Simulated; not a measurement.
What PBE and MP2 cost for Ru2Al2

Ru2Al2 has 4 atoms, and is taken here as neutral and with spin multiplicity 1. A run at the MP2/def2-TZVP level (154 basis functions) needed 10 s, on 4 threads of an Arm Neoverse V1, building on an earlier run. Every run below took under a minute.

Neighbour distances: Ru–Ru 2.20 Å, Ru–Al 2.30 to 2.54 Å, Al–Al 2.59 Å. Single points, computed with an electronic-structure code. Settings: def2-TZVP (154 functions); no search from other starts; core potential; started from an earlier run. Hardware for each run: 4 threads of an Arm Neoverse V1.

Method      Energy (hartree)  Correlation energy (hartree)  HOMO–LUMO gap (eV)  Wall time  Notes
BLYP-D4     −674.63367        –                             –                   3.2 s
PBE-D4      −674.44889        –                             –                   3.2 s
r²SCAN-D4   −674.64647        –                             0.10                4.7 s
HF          −671.83746        –                             6.10                4.4 s
PBE0-D4     −674.34793        –                             1.95                7.0 s
r²SCANh-D4  −674.58036        –                             0.92                12 s
ωB97M-V     −674.35533        –                             5.82                32 s
MP2         −673.07852        −1.24106                      –                   10 s       10 frozen orbitals

No ratio to PBE-D4 is drawn for the higher levels, because of a start from an earlier run.

The MP2 run was launched with:
    dft run in.yaml --threads 4 --pin off --events-out ev --progress --plain --max-ram 3916MiB

Each time is the wall time of a single run on a host shared with other jobs, which makes it rough. The times of the program are those of a development build of December 2026. The results hold for the settings shown, and need not be converged.
